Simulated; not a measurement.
How long does CCSD(T) take for Pt2S3?

Pt2S3 has 5 atoms, and is taken here as neutral and with spin multiplicity 1. A run at the CCSD(T)/def2-TZVP level (191 basis functions) took 1.7 min, on 4 threads of an Intel Xeon 6975P-C (Granite Rapids), building on an earlier run. Every run below took under five minutes.

Neighbour distances: Pt–Pt 2.65 Å, Pt–S 2.12 to 2.22 Å. Single points, run with an electronic-structure code. Settings: def2-TZVP (191 functions); no search from other starts; core potential; started from an earlier run. Hardware for each run: 4 threads of an Intel Xeon 6975P-C (Granite Rapids).

Method        Energy (hartree)  Correlation energy (hartree)  HOMO–LUMO gap (eV)  Dipole (D)  Wall time  Notes
PBE-D4        −1433.02062       –                             0.51                0.75        1.4 s      also forces
r²SCAN-D4     −1433.43497       –                             0.69                –           2.7 s
CAM-B3LYP-D4  −1433.27078       –                             4.21                –           2.8 s
PBE0-D4       −1432.94267       –                             2.11                –           2.0 s
r²SCAN0-D4    −1433.23822       –                             2.21                –           3.4 s
PBE-QIDH      −1432.31744       –                             –                   –           3.9 s      15 frozen orbitals
RPA@PBE       −1431.40694       −2.13618                      –                   –           3.0 s      15 frozen orbitals
CCSD(T)       −1430.94482       −1.54663                      –                   –           1.7 min    15 frozen orbitals

No ratio to PBE-D4 is drawn for the higher levels, since the runs differ in settings.

The CCSD(T) run was launched with:
    dft run in.yaml --threads 4 --pin off --events-out ev --progress --plain --max-ram 4787MiB

Each time is the wall time of a single run on a host shared with other jobs, which makes it rough. The times of the program are those of a development build of December 2026. The results hold for the settings shown, and need not be converged.
